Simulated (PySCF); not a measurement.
# What PBE and B3LYP cost for C6H6O2Se

C6H6O2Se (SMILES Cc1occc(=[Se])c1O) has 15 atoms, and is taken here as neutral and with spin multiplicity 1. An NMR calculation at the B3LYP/pcSseg-1 level (207 basis functions) needed 52 s in PySCF, on 1 thread of an Intel Xeon at 2.3 GHz. Every run below took under five minutes.

Neighbour distances include: C–Se 1.81 Å, C–O 1.33 to 1.35 Å, C–C 1.35 to 1.49 Å, O–H 0.98 Å. NMR calculations, run with PySCF 2.14.0 (with in-house routines). Settings: pcSseg-1 (207 functions); density fitting. Each one ran with 1 thread of an Intel Xeon at 2.3 GHz.

| Method | Mean C shielding (ppm) | Mean H shielding (ppm) | HOMO–LUMO gap (eV) | Wall time |
| --- | --- | --- | --- | --- |
| PBE | 50.7 | 26.57 | 2.16 | 71 s |
| B3LYP | 45.0 | 26.73 | 3.50 | 52 s |
| PBE0 | 51.3 | 26.55 | 3.89 | 52 s |

On like hardware and at like settings, PBE0 took about 0.73 times as long as PBE. A ratio under one can come from fewer iterations or a quieter host.

Times are wall-clock times, each measured once on a shared host, where other jobs can slow it. The results hold for the settings shown, and need not be converged.
